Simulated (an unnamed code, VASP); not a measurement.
# What r²SCAN cost for LiHf2Sb3

The system is a crystal of composition LiHf2Sb3. A relaxation of cell and atoms at the r²SCAN+rVV10 level (6 atoms, 6×6×6 k mesh) needed 75 s in the unnamed code, on 2 threads of an Intel Xeon Platinum 8488C (Sapphire Rapids).

Starting cell: 6 atoms, space group P6/mmm, edges of 7.127, 7.127 and 3.906 Å, angles of 90°, 90° and 120°, 28.63 Å³ per atom. Relaxation of cell and atoms, run with the unnamed code. Further output: fields on a grid. Settings: plane waves to 500 eV with PAW; a 6×6×6 k mesh; no spin polarisation. r²SCAN+rVV10 took 75 s on 2 threads of an Intel Xeon Platinum 8488C (Sapphire Rapids). Result: relaxed volume 29.43 Å³/atom, no gap.

The cell is the same as at the start above. Single point with forces and stress, run with VASP 6.6.1. Settings: plane waves to 750 eV with PAW (Hf_pv, Li_sv, Sb); a 6×6×6 k mesh; no spin polarisation. PBEsol result: no gap, pressure −0.1 GPa.

The r²SCAN+rVV10 run was launched with `dft run input.yaml --threads 2 --pin off --max-ram 2211MiB --backend cpu --events-out ev --progress --plain --runs-dir out`.

Times are wall-clock times, each measured once on a host shared with other jobs, which makes it rough. The unnamed code was a development build of December 2026, and later builds may differ in speed. Results belong to these settings; their convergence is not shown here.
